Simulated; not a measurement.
# What HF and r²SCAN cost for AlSi2H3F2

AlSi2H3F2 has 8 atoms, and is taken here as neutral and with spin multiplicity 1. A run at the r²SCAN-D4/def2-SVP level (97 basis functions) finished in 1.6 s, on 1 thread of an Intel Xeon 6975P-C (Granite Rapids). Every run below took under ten seconds.

Neighbour distances include: Si–Si 2.24 Å, Al–Si 2.48 Å, Si–F 1.64 Å, Al–F 1.67 Å. Single points, computed with an electronic-structure code. Each one ran with 1 thread of an Intel Xeon 6975P-C (Granite Rapids).
- r²SCAN-D4 (def2-SVP, 97 functions; no search from other starts): 1.6 s; energy −1022.33307 hartree, HOMO–LUMO gap 1.68 eV
- HF (STO-3G, 40 functions): 0.36 s; energy −1007.91124 hartree

No cost ratio is given, since the runs differ in settings.

The r²SCAN-D4/def2-SVP run was launched with `dft run input.yaml --threads 1 --pin off --max-ram 2610MiB --events-out events.jsonl --progress --plain --runs-dir runs`.

Times are wall-clock times, each measured once on a shared host, where other jobs can slow it. The program was a development build of December 2026, and later builds may differ in speed. Unless noted, its times include a search for a lower state from other starts. The results hold for the settings shown, and need not be converged.
